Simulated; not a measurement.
# What PBE and CCSD(T) cost for CH5Bi

CH5Bi has 7 atoms, and is taken here with a charge of +1 and with spin multiplicity 2. A run at the CCSD(T)/def2-TZVPP level (151 basis functions) took 92 s, on 4 threads of an Intel Xeon at 2.5 GHz, building on an earlier run.

Neighbour distances: C–Bi 2.29 Å, Bi–H 1.81 Å, C–H 1.09 to 1.10 Å. Single points, computed with an electronic-structure code. Settings: unrestricted; core potential. Each run used 4 threads of an Intel Xeon at 2.5 GHz.

| Method | Basis | Energy (hartree) | Correlation energy (hartree) | Wall time | Notes |
| --- | --- | --- | --- | --- | --- |
| PBE-D4 | def2-TZVP (111 functions) | −255.36274 | – | 4.8 s | no search from other starts; started from an earlier run |
| r²SCAN-D4 | def2-TZVP (111 functions) | −255.46666 | – | 7.0 s | no search from other starts; started from an earlier run |
| PBE0-D4 | def2-TZVP (111 functions) | −255.34255 | – | 6.0 s |  |
| CCSD(T) | def2-TZVPP (151 functions) | −254.62314 | −0.61633 | 92 s | 5 frozen orbitals; no search from other starts; started from an earlier run |

No ratio to PBE-D4/def2-TZVP is drawn for r²SCAN-D4/def2-TZVP, PBE0-D4/def2-TZVP or CCSD(T)/def2-TZVPP, because of different settings or a start from an earlier run.

The CCSD(T)/def2-TZVPP run was launched with `dft run in.yaml --threads 4 --pin off --events-out ev --progress --plain --max-ram 3916MiB`.

Each time is the wall time of a single run on a shared host, where other jobs can slow it. The times of the program are those of a development build of December 2026. Unless noted, its times include a search for a lower state from other starts. Results belong to these settings; their convergence is not shown here.
